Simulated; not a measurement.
# C4H16CrF2N4: results and run times by method

C4H16CrF2N4 has 27 atoms, and is taken here with a charge of +2 and with spin multiplicity 3, which need not be its ground state. A run at the PBE0-D4/def2-TZVP level (451 basis functions) finished in 98 s, on 8 threads of an Arm Neoverse V2. Every run below took under five minutes.

Neighbour distances include: Cr–F 1.84 Å, Cr–N 2.10 Å, C–N 1.48 Å, C–C 1.52 Å. Single points, computed with an electronic-structure code. Settings: def2-TZVP (451 functions); unrestricted; no search from other starts. Each one ran with 8 threads of an Arm Neoverse V2.

| Method | Energy (hartree) | Wall time | Notes |
| --- | --- | --- | --- |
| PBE-D4 | −1624.18918 | 35 s | started from an earlier run |
| r²SCAN-D4 | −1624.74781 | 2.3 min | started from an earlier run |
| PBE0-D4 | −1624.19936 | 98 s |  |

No ratio to PBE-D4 is drawn for r²SCAN-D4 or PBE0-D4, because of different settings or a start from an earlier run.

The PBE0-D4 run was launched with `dft run in.yaml --threads 8 --pin off --events-out ev --progress --plain --max-ram 19148MiB`.

Times are wall-clock times, each measured once on a host shared with other jobs, which makes it rough. The times of the program are those of a development build of December 2026. The results hold for the settings shown, and need not be converged.
